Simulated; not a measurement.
# What HF and r²SCAN cost for C2AlTe

C2AlTe (SMILES [C-]1=[C]2[Te][Al]12) has 4 atoms, and is taken here with a charge of −1 and with spin multiplicity 1. A run at the r²SCAN-D4/def2-SVPD level (99 basis functions) needed 2.8 s, on 1 thread of an Arm Neoverse V1. Every run below took under ten seconds.

Neighbour distances: Al–Te 2.86 Å, C–Te 2.05 Å, Al–C 2.07 to 2.13 Å, C–C 1.27 Å. Single points, computed with an electronic-structure code. Each run used 1 thread of an Arm Neoverse V1.
- r²SCAN-D4 (def2-SVPD, 99 functions; no search from other starts; core potential): 2.8 s; energy −586.54778 hartree
- HF (STO-3G, 46 functions): 0.50 s; energy −6860.73212 hartree

No ratio is drawn from the two times, since the runs differ in settings.

The r²SCAN-D4/def2-SVPD run was launched with `dft run input.yaml --threads 1 --pin off --max-ram 2610MiB --events-out events.jsonl --progress --plain --runs-dir runs`.

Times are wall-clock times, each measured once on a host shared with other jobs, which makes it rough. The times of the program are those of a development build of December 2026. Unless noted, its times include a search for a lower state from other starts. The results hold for the settings shown, and need not be converged.
